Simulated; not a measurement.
# How long does MP2 take for NiN6H18?

NiN6H18 has 25 atoms, and is taken here with a charge of +3 and with spin multiplicity 4, which need not be its ground state. A run at the MP2/def2-TZVP level (339 basis functions) finished in 22 s, on 6 threads of an Intel Xeon at 2.7 GHz, building on an earlier run. Every run below took under a minute.

Neighbour distances: Ni–N 2.17 Å, N–H 1.04 Å. Single points, run with an electronic-structure code. Settings: def2-TZVP (339 functions); unrestricted; no search from other starts; started from an earlier run. Each one ran with 6 threads of an Intel Xeon at 2.7 GHz.
- BLYP-D4: 18 s; energy −1846.81087 hartree
- PBE-D4: 16 s; energy −1846.18240 hartree
- r²SCAN-D4: 29 s; energy −1846.63711 hartree
- HSE06-D4: 37 s; energy −1846.17546 hartree
- PBE0-D4: 39 s; energy −1846.19888 hartree
- MP2 (11 frozen orbitals): 22 s; energy −1845.06742 hartree, correlation energy −1.83671 hartree

No ratio to PBE-D4 is drawn for the higher levels, because of a start from an earlier run.

The MP2 run was launched with `dft run in.yaml --threads 6 --pin off --events-out ev --progress --plain --max-ram 7833MiB`.

Times are wall-clock times, each measured once on a host shared with other jobs, which makes it rough. The program was a development build of December 2026, and later builds may differ in speed. Results belong to these settings; their convergence is not shown here.
